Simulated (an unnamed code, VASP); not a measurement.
# Timings for Ge: PBE, G₀W₀@PBEsol and more

The system is a crystal of composition Ge. A run at the G₀W₀@PBEsol level (12 atoms, 2×2×2 k mesh) took 18 s in the unnamed code, on one NVIDIA H100 GPU and 2 threads of an AMD EPYC 7R13 (Zen 3).

Cell: 12 atoms, space group P4_32_12, edges of 5.930, 5.930 and 6.980 Å, angles of 90°, 20.45 Å³ per atom. Single points, run with the unnamed code. Settings: no spin polarisation.

| Method | Basis | k mesh | Gap (eV) | Pressure (GPa) | Largest force (eV/Å) | Wall time | Hardware | Notes |
| --- | --- | --- | --- | --- | --- | --- | --- | --- |
| PBE | PAW, 420 eV | 4×4×4 | 0.83 | 4.0 | 0.965 | 8.1 s | 4 threads, Arm Neoverse V2 | also forces and stress |
| r²SCAN | PAW, 500 eV | 4×4×4 | 1.16 | 1.3 | 0.974 | 12 s | 1 × NVIDIA H100 + 2 threads, AMD EPYC 7R13 (Zen 3) | also forces, stress and bands on a path |
| HSE06 | PAW, 420 eV | 4×4×4 | 1.38 | 1.1 | 1.007 | 3.5 min | 1 × NVIDIA H100 + 2 threads, AMD EPYC 7R13 (Zen 3) | also forces, stress and bands on a path |
| PBE0 | PAW, 420 eV | 4×4×4 | 1.96 | 0.8 | 1.017 | 3.5 min | 1 × NVIDIA H100 + 2 threads, AMD EPYC 7R13 (Zen 3) | also forces, stress and bands on a path |
| G₀W₀@PBEsol | PAW, 420 eV | 2×2×2 | 1.19 | – | – | 18 s | 1 × NVIDIA H100 + 2 threads, AMD EPYC 7R13 (Zen 3) | 475 empty bands; screening to 90 eV; contour deformation |

No ratio to PBE is drawn for the higher levels, since the runs differ in hardware and settings. From PBE to HSE06 the gap goes from 0.83 to 1.38 eV. The 1.19 eV of G₀W₀@PBEsol is a quasiparticle gap; its starting point has 0.77 eV. The forces show that the atoms are well away from equilibrium.

The starting cell is the same as above. Relaxations of cell and atoms, computed with VASP 6.6.1. Settings: plane waves to 600 eV with PAW (Ge_d); a 6×6×4 k mesh; no spin polarisation. Hardware for each run: 4 MPI ranks on an Intel Xeon 6975P-C (Granite Rapids).

| Method | Relaxed volume (Å³/atom) | Gap (eV) |
| --- | --- | --- |
| PBEsol | 20.39 | 0.46 |
| r²SCAN | 20.91 | 0.72 |

The cell relaxes to 20.91 Å³ per atom with r²SCAN, against 20.39 with PBEsol.

The r²SCAN (VASP) run was launched with `mpirun -np 4 vasp_std > vasp.out`.

Times are wall-clock times, each measured once on a shared host, where other jobs can slow it. Other jobs may have used the GPU too. The times of the unnamed code are those of a development build of December 2026. Gaps are read on the k mesh, which can miss the band edges. The results hold for the settings shown, and need not be converged.
